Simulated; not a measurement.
# C6H6S2: results and run times by method

C6H6S2 (SMILES C=CSc1ccsc1) has 14 atoms, and is taken here as neutral and with spin multiplicity 1. A run at the r²SCAN-D4/def2-SVP level (150 basis functions) finished in 2.1 s, on 4 threads of an Arm Neoverse V1. Every run below took under ten seconds.

Neighbour distances: C–S 1.72 to 1.77 Å, C–C 1.32 to 1.42 Å, C–H 1.07 to 1.08 Å. Single points, computed with an electronic-structure code. Each one ran with 4 threads of an Arm Neoverse V1.

| Method | Basis | Energy (hartree) | Wall time | Notes |
| --- | --- | --- | --- | --- |
| r²SCAN-D4 | def2-SVP (150 functions) | −1027.98230 | 2.1 s | no search from other starts |
| HF | STO-3G (54 functions) | −1014.21242 | 0.22 s |  |

No ratio is drawn from the two times, since the runs differ in settings.

The r²SCAN-D4/def2-SVP run was launched with `dft run input.yaml --threads 4 --pin off --max-ram 7830MiB --events-out events.jsonl --progress --plain --runs-dir runs`.

Each time is the wall time of a single run on a shared host, where other jobs can slow it. The times of the program are those of a development build of December 2026. Unless noted, its times include a search for a lower state from other starts. The results hold for the settings shown, and need not be converged.
